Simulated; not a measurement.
# Timings for C5H9BOSi: r²SCAN, CCSD(T) and more

C5H9BOSi (SMILES B[Si]1(OC)C=CC=C1) has 17 atoms, and is taken here as neutral and with spin multiplicity 1. A run at the CCSD(T)/def2-SVP level (161 basis functions) finished in 2.5 min, on 2 threads of an Intel Xeon at 2.5 GHz (Skylake/Cascade Lake).

Neighbour distances include: Si–O 1.67 Å, Si–C 1.87 to 1.88 Å, B–Si 2.01 Å, C–O 1.40 Å. Single points, run with an electronic-structure code. Hardware for each run: 2 threads of an Intel Xeon at 2.5 GHz (Skylake/Cascade Lake).

| Method | Basis | Energy (hartree) | Correlation energy (hartree) | Wall time | Notes |
| --- | --- | --- | --- | --- | --- |
| MP2 | def2-TZVPP (385 functions) | −584.39844 | −1.24866 | 66 s | 12 frozen orbitals |
| CCSD(T) | def2-SVP (161 functions) | −583.83597 | −1.12748 | 2.5 min | 12 frozen orbitals |

No cost ratio is given, since the runs differ in settings.

Another geometry was used too. Neighbour distances include: Si–O 1.65 Å, Si–C 1.91 Å, B–Si 1.95 Å, C–O 1.40 Å. Single point, run with an electronic-structure code. Settings: def2-SVP (161 functions); no search from other starts. r²SCAN-D4 took 7.2 s on 2 threads of an Intel Xeon at 2.5 GHz (Skylake/Cascade Lake). Result: energy −584.94332 hartree, HOMO–LUMO gap 2.26 eV.

The CCSD(T)/def2-SVP run was launched with `dft run input.yaml --threads 2 --pin off --max-ram 5220MiB --events-out events.jsonl --progress --plain --runs-dir runs`.

Each time is the wall time of a single run on a host shared with other jobs, which makes it rough. The times of the program are those of a development build of December 2026. Unless noted, its times include a search for a lower state from other starts. The results hold for the settings shown, and need not be converged.
